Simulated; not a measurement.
LiAmO2: results and run times by method

The system is a crystal of composition LiAmO2. A run at the r²SCAN level (4 atoms, 12×12×12 k mesh) finished in 33 s, on 2 threads of an AMD EPYC 9R45 (Zen 5).

Cell: 4 atoms, space group R-3m, edges of 5.489 Å, angles of 36.9°, 13.34 Å³ per atom. Single points with forces and stress, computed with an electronic-structure code. Settings: a 12×12×12 k mesh. Each one ran with 2 threads of an AMD EPYC 9R45 (Zen 5).

Method  Basis        Gap (eV)  Pressure (GPa)  Largest force (eV/Å)  Net moment (μB)  Wall time  Notes
PBE     PAW, 420 eV  none      −10.8           0.602                 –                2.0 s      no spin polarisation
r²SCAN  PAW, 500 eV  none      −0.4            0.166                 6.00             33 s       spin-polarised; also populations and fields on a grid

No cost ratio is given, since the runs differ in settings.

The r²SCAN run was launched with:
    dft run input.yaml --threads 2 --pin off --max-ram 3072MiB --backend cpu --events-out ev --progress --plain --runs-dir out

Each time is the wall time of a single run on a host shared with other jobs, which makes it rough. The program was a development build of December 2026, and later builds may differ in speed. With spin, its times can include a search for a lower state. Some runs may not have reached the lowest state. Results belong to these settings; their convergence is not shown here.
